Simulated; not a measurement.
# How long does RPA@HF take for GeSi2H5F?

GeSi2H5F has 9 atoms, and is taken here with a charge of +1 and with spin multiplicity 2. A run at the RPA@HF/aug-cc-pVTZ level (320 basis functions) finished in 44 s, on 4 threads of an Arm Neoverse V1. Every run below took under five minutes.

Neighbour distances include: Ge–Si 2.36 to 2.42 Å, Si–Si 2.30 Å, Si–F 1.60 Å, Ge–H 1.53 Å. Single points, run with an electronic-structure code. Settings: aug-cc-pVTZ (320 functions); unrestricted. Each one ran with 4 threads of an Arm Neoverse V1.

| Method | Energy (hartree) | Correlation energy (hartree) | Wall time | Notes |
| --- | --- | --- | --- | --- |
| B3LYP-D4 | −2758.73597 | – | 69 s | also forces |
| RPA@HF | −2756.23626 | −0.82932 | 44 s | 20 frozen orbitals |

No cost ratio is given, since the runs differ in settings.

The RPA@HF run was launched with `dft run in.yaml --threads 4 --pin off --events-out ev --progress --plain --max-ram 10444MiB`.

Each time is the wall time of a single run on a host shared with other jobs, which makes it rough. The program was a development build of December 2026, and later builds may differ in speed. Unless noted, its times include a search for a lower state from other starts. The results hold for the settings shown, and need not be converged.
